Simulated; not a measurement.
Timings for C3H9N6Ru: PBE, PBE0 and more

C3H9N6Ru has 19 atoms, and is taken here with a charge of +1 and with spin multiplicity 1. A run at the PBE0-D4/def2-TZVP level (373 basis functions) took 14 s, on 4 threads of an Arm Neoverse V1. Every run below took under a minute.

Neighbour distances include: Ru–N 2.07 Å, Ru–C 2.52 Å, C–N 1.32 Å, N–H 1.01 Å. Single points, run with an electronic-structure code. Settings: def2-TZVP (373 functions); no search from other starts; core potential. Each one ran with 4 threads of an Arm Neoverse V1.

Method     Energy (hartree)  HOMO–LUMO gap (eV)  Wall time  Notes
PBE-D4     −542.67113        0.41                7.0 s      started from an earlier run
r²SCAN-D4  −542.94149        0.63                13 s       started from an earlier run
PBE0-D4    −542.60416        2.54                14 s

No ratio to PBE-D4 is drawn for r²SCAN-D4 or PBE0-D4, because of different settings or a start from an earlier run.

The PBE0-D4 run was launched with:
    dft run in.yaml --threads 4 --pin off --events-out ev --progress --plain --max-ram 6963MiB

Each time is the wall time of a single run on a host shared with other jobs, which makes it rough. The times of the program are those of a development build of December 2026. Results belong to these settings; their convergence is not shown here.
